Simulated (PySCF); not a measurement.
# How long does B3LYP take for C3H10BNO2?

C3H10BNO2 (SMILES C[O+](C)[BH2-]NC=O) has 17 atoms, and is taken here as neutral and with spin multiplicity 1. A TDDFT calculation at the B3LYP/def2-SVPD level (226 basis functions) finished in 30 s in PySCF, on 1 thread of an Arm Neoverse V2.

Neighbour distances include: C–O 1.21 to 1.42 Å, B–O 1.67 Å, C–N 1.36 Å, B–N 1.49 Å. TDDFT calculation with polarisability, computed with PySCF 2.14.0 (with in-house routines). Settings: def2-SVPD (226 functions); density fitting; continuum solvent, cyclohexane. B3LYP (6 singlets) took 30 s on 1 thread of an Arm Neoverse V2. Result: lowest singlet excitation 5.45 eV, HOMO–LUMO gap 7.13 eV.

The geometry is the same as above. NMR calculation, run with PySCF 2.14.0 (with in-house routines). Settings: pcSseg-1 (169 functions); density fitting; continuum solvent, methanol. PBE0 took 17 s on 1 thread of an Arm Neoverse V2. Result: mean C shielding 86.6 ppm, mean H shielding 27.16 ppm, HOMO–LUMO gap 7.92 eV.

Each time is the wall time of a single run on a shared host, where other jobs can slow it. Results belong to these settings; their convergence is not shown here.
